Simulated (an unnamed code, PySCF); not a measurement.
# The cost of calculations on C5H7NSi

C5H7NSi (SMILES N#CC=CC=C[SiH3]) has 14 atoms, and is taken here as neutral and with spin multiplicity 1. A run at the CCSD(T)/def2-SVP level (137 basis functions) needed 24 s in the unnamed code, on 2 threads of an Intel Xeon Platinum 8488C (Sapphire Rapids).

Neighbour distances include: Si–C 1.88 Å, C–N 1.16 Å, C–C 1.35 to 1.45 Å, Si–H 1.49 Å. Single points, run with the unnamed code. Each run used 2 threads of an Intel Xeon Platinum 8488C (Sapphire Rapids).

| Method | Basis | Energy (hartree) | Correlation energy (hartree) | Wall time | Notes |
| --- | --- | --- | --- | --- | --- |
| MP2 | def2-TZVPP (326 functions) | −537.94896 | −1.09448 | 13 s | 11 frozen orbitals |
| CCSD(T) | def2-SVP (137 functions) | −537.47421 | −1.00044 | 24 s | 11 frozen orbitals |

No cost ratio is given, since the runs differ in settings.

Another geometry was used too. Neighbour distances include: Si–C 1.88 Å, C–N 1.15 Å, C–C 1.34 to 1.44 Å, Si–H 1.46 Å. NMR calculation, computed with PySCF 2.14.0 (with in-house routines). Settings: pcSseg-1 (161 functions); density fitting; PBE0. Result: mean C shielding 53.7 ppm, mean H shielding 26.02 ppm, HOMO–LUMO gap 4.84 eV.

Neighbour distances include: Si–C 1.88 Å, C–N 1.15 Å, C–C 1.34 to 1.44 Å, Si–H 1.46 Å. Single point, run with the unnamed code. Settings: def2-SVP (137 functions); no search from other starts. r²SCAN-D4 took 2.8 s on 2 threads of an Intel Xeon Platinum 8488C (Sapphire Rapids). Result: energy −538.47316 hartree, HOMO–LUMO gap 3.55 eV.

The CCSD(T)/def2-SVP run was launched with `dft run input.yaml --threads 2 --pin off --max-ram 5220MiB --events-out events.jsonl --progress --plain --runs-dir runs`.

Each time is the wall time of a single run on a host shared with other jobs, which makes it rough. The times of the unnamed code are those of a development build of December 2026. Unless noted, its times include a search for a lower state from other starts. Results belong to these settings; their convergence is not shown here.
